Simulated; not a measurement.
# The cost of calculations on CH5BClLiSi

CH5BClLiSi has 10 atoms, and is taken here as neutral and with spin multiplicity 1. A run at the r²SCAN-D4/def2-SVP level (98 basis functions) needed 1.8 s, on 2 threads of an Arm Neoverse V2. Every run below took under ten seconds.

Neighbour distances include: B–Cl 1.75 Å, Si–C 2.04 Å, Li–Cl 2.24 Å, Li–Si 2.47 Å. Single points, computed with an electronic-structure code. Hardware for each run: 2 threads of an Arm Neoverse V2.

| Method | Basis | Energy (hartree) | Wall time | Notes |
| --- | --- | --- | --- | --- |
| r²SCAN-D4 | def2-SVP (98 functions) | −822.82114 | 1.8 s | no search from other starts |
| HF | STO-3G (38 functions) | −812.27863 | 0.14 s |  |

No ratio is drawn from the two times, since the runs differ in settings.

The r²SCAN-D4/def2-SVP run was launched with `dft run input.yaml --threads 2 --pin off --max-ram 4350MiB --events-out events.jsonl --progress --plain --runs-dir runs`.

Each time is the wall time of a single run on a host shared with other jobs, which makes it rough. The times of the program are those of a development build of December 2026. Unless noted, its times include a search for a lower state from other starts. The results hold for the settings shown, and need not be converged.
